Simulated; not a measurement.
CH4Cu at 10 levels of theory: results, times and hardware

CH4Cu has 6 atoms, and is taken here with a charge of +1 and with spin multiplicity 1. A run at the CCSD(T)/def2-TZVPPD level (172 basis functions) finished in 21 s, on 2 threads of an Arm Neoverse N1. Every run below took under a minute.

Neighbour distances: Cu–C 2.17 Å, Cu–H 1.89 Å, C–H 1.09 to 1.12 Å. Single points, computed with an electronic-structure code. Hardware for each run: 2 threads of an Arm Neoverse N1.

Method     Basis                        Energy (hartree)  Correlation energy (hartree)  Wall time  Notes
BLYP-D4    def2-TZVPPD (172 functions)  −1680.83849       –                             3.7 s
PBE-D4     def2-TZVPPD (172 functions)  −1680.45938       –                             3.3 s
B97M-V     def2-TZVPPD (172 functions)  −1680.42428       –                             14 s
r²SCAN-D4  def2-TZVPPD (172 functions)  −1680.72279       –                             6.5 s
B3LYP-D4   def2-TZVPPD (172 functions)  −1680.82652       –                             4.8 s
HSE06-D4   def2-TZVPPD (172 functions)  −1680.46952       –                             4.7 s
ωB97M-V    def2-TZVPPD (172 functions)  −1680.64877       –                             15 s
B2PLYP     def2-TZVPPD (172 functions)  −1680.45111       –                             9.0 s      10 frozen orbitals
MP2        def2-QZVPPD (295 functions)  −1679.66132       −0.70825                      17 s       10 frozen orbitals
CCSD(T)    def2-TZVPPD (172 functions)  −1679.56275       −0.65212                      21 s       10 frozen orbitals

On like hardware and at like settings, ωB97M-V/def2-TZVPPD took about 4.5 times as long as PBE-D4/def2-TZVPPD, B2PLYP/def2-TZVPPD about 2.8 times and CCSD(T)/def2-TZVPPD about 6.4 times. No ratio to PBE-D4/def2-TZVPPD is drawn for MP2/def2-QZVPPD, since the runs differ in settings.

The CCSD(T)/def2-TZVPPD run was launched with:
    dft run in.yaml --threads 2 --pin off --events-out ev --progress --plain --max-ram 5222MiB

Times are wall-clock times, each measured once on a host shared with other jobs, which makes it rough. The program was a development build of December 2026, and later builds may differ in speed. Unless noted, its times include a search for a lower state from other starts. The results hold for the settings shown, and need not be converged.
